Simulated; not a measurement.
# How long does HSE06 take for Zn8Ga16O31?

The system is a supercell of composition Zn8Ga16O31 with a charge of +1 per cell. A run at the HSE06 level (55 atoms, 1×1×1 shifted k mesh) needed 20 s, on one NVIDIA GB200 GPU and 8 threads of an Arm Neoverse V2. Every run below took under a minute.

Cell: 55 atoms, edges of 8.340 Å, angles of 90°, 10.55 Å³ per atom. Single point with forces, populations and analysis of states, computed with an electronic-structure code. Settings: plane waves to 420 eV with PAW; a 1×1×1 shifted k mesh; spin-polarised; symmetry off. HSE06 took 20 s on one NVIDIA GB200 GPU and 8 threads of an Arm Neoverse V2. Result: gap 1.55 eV, largest force 0.279 eV/Å, net moment 1.00 μB.

Starting cell: 55 atoms, edges of 8.340 Å, angles of 90°, 10.55 Å³ per atom. Its atoms' positions may differ from those above. Relaxation of the atoms, run with an electronic-structure code. Further output: populations. Settings: plane waves to 420 eV with PAW; a 1×1×1 shifted k mesh; spin-polarised; symmetry off. PBEsol took 4.2 s on one NVIDIA GB200 GPU and 8 threads of an Arm Neoverse V2. Result: gap 0.59 eV, net moment 1.00 μB.

The HSE06 run was launched with `dft run in.yaml --threads 8 --pin off --max-ram 118750MiB --runs-dir r --events-out ev --progress --plain --backend cuda --devices 0, --max-vram 170GiB`.

Each time is the wall time of a single run on a host shared with other jobs, which makes it rough. Other jobs may have used the GPU too. The program was a development build of December 2026, and later builds may differ in speed. With spin, its times can include a search for a lower state. Gaps lie between the cell's highest filled and lowest empty level on the k mesh. The 1×1×1 mesh is coarse, and a denser one would cost more. Results belong to these settings; their convergence is not shown here.
